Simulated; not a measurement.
# Timings for Sn2SiH2ClF: HF and r²SCAN

Sn2SiH2ClF has 7 atoms, and is taken here as neutral and with spin multiplicity 1. A run at the r²SCAN-D4/def2-SVP level (112 basis functions) took 1.3 s, on 2 threads of an Intel Xeon 6975P-C (Granite Rapids). Every run below took under ten seconds.

Neighbour distances: Sn–Cl 2.31 Å, Sn–Si 2.59 Å, Si–F 1.66 Å. No bond of normal length joins SnCl, SnSiF, H and H, which come within 2.32 Å. Single points, run with an electronic-structure code. Each one ran with 2 threads of an Intel Xeon 6975P-C (Granite Rapids).

| Method | Basis | Energy (hartree) | HOMO–LUMO gap (eV) | Wall time | Notes |
| --- | --- | --- | --- | --- | --- |
| r²SCAN-D4 | def2-SVP (112 functions) | −1279.08373 | 0.91 | 1.3 s | no search from other starts; core potential |
| HF | STO-3G (79 functions) | −12765.81621 | – | 0.94 s |  |

No cost ratio is given, since the runs differ in settings.

The r²SCAN-D4/def2-SVP run was launched with `dft run input.yaml --threads 2 --pin off --max-ram 4350MiB --events-out events.jsonl --progress --plain --runs-dir runs`.

Each time is the wall time of a single run on a shared host, where other jobs can slow it. The program was a development build of December 2026, and later builds may differ in speed. Unless noted, its times include a search for a lower state from other starts. Results belong to these settings; their convergence is not shown here.
